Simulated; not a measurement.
The cost of calculations on Au3Ag

Au3Ag has 4 atoms, and is taken here as neutral and with spin multiplicity 3, which need not be its ground state. A run at the PBE0-D4/def2-TZVP level (160 basis functions) finished in 8.5 s, on 4 threads of an Arm Neoverse V1.

Neighbour distances: Au–Au 2.68 to 2.73 Å, Au–Ag 2.76 Å. Single points, computed with an electronic-structure code. Settings: def2-TZVP (160 functions); unrestricted; no search from other starts; core potential. Each one ran with 4 threads of an Arm Neoverse V1.

Method     Energy (hartree)  Wall time  Notes
PBE-D4     −554.41014        4.6 s      started from an earlier run
r²SCAN-D4  −554.48881        12 s       started from an earlier run
PBE0-D4    −554.23999        8.5 s

No ratio to PBE-D4 is drawn for r²SCAN-D4 or PBE0-D4, because of different settings or a start from an earlier run.

The PBE0-D4 run was launched with:
    dft run in.yaml --threads 4 --pin off --events-out ev --progress --plain --max-ram 3916MiB

Each time is the wall time of a single run on a shared host, where other jobs can slow it. The times of the program are those of a development build of December 2026. The results hold for the settings shown, and need not be converged.
